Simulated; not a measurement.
# C4H7N: results and run times by method

C4H7N (SMILES CC#CCN) has 12 atoms, and is taken here as neutral and with spin multiplicity 3, which need not be its ground state. A run at the r²SCAN-D4/def2-SVP level (105 basis functions) finished in 8.7 s, on 2 threads of an Intel Xeon at 2.5 GHz (Skylake/Cascade Lake). Every run below took under a minute.

Neighbour distances: C–N 1.46 Å, C–C 1.20 to 1.46 Å, N–H 1.02 Å, C–H 1.09 to 1.10 Å. Single point, computed with an electronic-structure code. Settings: def2-SVP (105 functions); unrestricted; no search from other starts. r²SCAN-D4 took 8.7 s on 2 threads of an Intel Xeon at 2.5 GHz (Skylake/Cascade Lake). Result: energy −210.83180 hartree.

Another geometry was used too. Neighbour distances: C–N 1.46 Å, C–C 1.20 to 1.46 Å, N–H 1.01 Å, C–H 1.09 Å. Single point, computed with an electronic-structure code. Settings: cc-pVTZ (248 functions); unrestricted; density fitting. PBE took 10 s on 4 threads of an Arm Neoverse V1. Result: energy −210.92149 hartree.

The r²SCAN-D4/def2-SVP run was launched with `dft run input.yaml --threads 2 --pin off --max-ram 5220MiB --events-out events.jsonl --progress --plain --runs-dir runs`.

Times are wall-clock times, each measured once on a host shared with other jobs, which makes it rough. The times of the program are those of a development build of December 2026. Unless noted, its times include a search for a lower state from other starts. Results belong to these settings; their convergence is not shown here.
